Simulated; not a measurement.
# CH5FO2Si at 2 levels of theory: results, times and hardware

CH5FO2Si has 10 atoms, and is taken here with a charge of −1 and with spin multiplicity 2. A run at the PBE0/def2-TZVPD level (245 basis functions) finished in 32 s, on 1 thread of an Intel Xeon at 2.5 GHz (Skylake/Cascade Lake). Every run below took under a minute.

Neighbour distances include: Si–F 1.62 Å, Si–O 1.65 to 1.66 Å, Si–C 1.86 Å, O–H 0.97 Å. Single point, computed with an electronic-structure code. Settings: def2-TZVPD (245 functions); unrestricted; no search from other starts. PBE0 took 32 s on 1 thread of an Intel Xeon at 2.5 GHz (Skylake/Cascade Lake). Result: energy −580.78436 hartree.

Another geometry was used too. Neighbour distances include: Si–F 1.54 Å, Si–O 1.56 to 1.57 Å, Si–C 1.77 Å, O–H 0.92 Å. The geometry need not be a minimum. Single point, run with an electronic-structure code. Settings: ANO-RCC-VTZP (224 functions); unrestricted. BLYP took 16 s on 2 threads of an AMD EPYC 7R13 (Zen 3). Result: energy −581.96070 hartree.

The PBE0/def2-TZVPD run was launched with `dft run input.yaml --threads 1 --pin off --max-ram 2610MiB --events-out events.jsonl --progress --plain --runs-dir runs`.

Each time is the wall time of a single run on a host shared with other jobs, which makes it rough. The times of the program are those of a development build of December 2026. Unless noted, its times include a search for a lower state from other starts. The results hold for the settings shown, and need not be converged.
